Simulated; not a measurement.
# What r²SCAN and CCSD(T) cost for C3HSn

C3HSn (SMILES [C]1[C]2[CH][Sn]12) has 5 atoms, and is taken here as neutral and with spin multiplicity 2. A run at the CCSD(T)/def2-SVP level (73 basis functions) finished in 44 s, on 1 thread of an AMD EPYC (Zen 3).

Neighbour distances: Sn–C 2.21 to 2.39 Å, C–C 1.32 to 1.37 Å, C–H 1.09 Å. Single points, run with an electronic-structure code. Settings: unrestricted; core potential. Each one ran with 1 thread of an AMD EPYC (Zen 3).
- PBE0 (def2-TZVPD, 176 functions; also forces): 31 s; energy −328.95869 hartree, dipole 4.60 D
- MP2 (def2-TZVPP, 157 functions; 7 frozen orbitals): 36 s; energy −328.14889 hartree, correlation energy −0.72420 hartree
- CCSD(T) (def2-SVP, 73 functions; 7 frozen orbitals): 44 s; energy −327.76980 hartree, correlation energy −0.48971 hartree

No ratio to PBE0/def2-TZVPD is drawn for MP2/def2-TZVPP or CCSD(T)/def2-SVP, since the runs differ in settings.

Another geometry was used too. Neighbour distances: Sn–C 2.19 to 2.47 Å, C–C 1.30 to 1.36 Å, C–H 1.07 Å. Single point, computed with an electronic-structure code. Settings: def2-SVP (73 functions); unrestricted; no search from other starts; core potential. r²SCAN-D4 took 7.8 s on 1 thread of an AMD EPYC (Zen 3). Result: energy −328.96697 hartree.

The CCSD(T)/def2-SVP run was launched with `dft run input.yaml --threads 1 --pin off --max-ram 2610MiB --events-out events.jsonl --progress --plain --runs-dir runs`.

Each time is the wall time of a single run on a shared host, where other jobs can slow it. The times of the program are those of a development build of December 2026. Unless noted, its times include a search for a lower state from other starts. The results hold for the settings shown, and need not be converged.
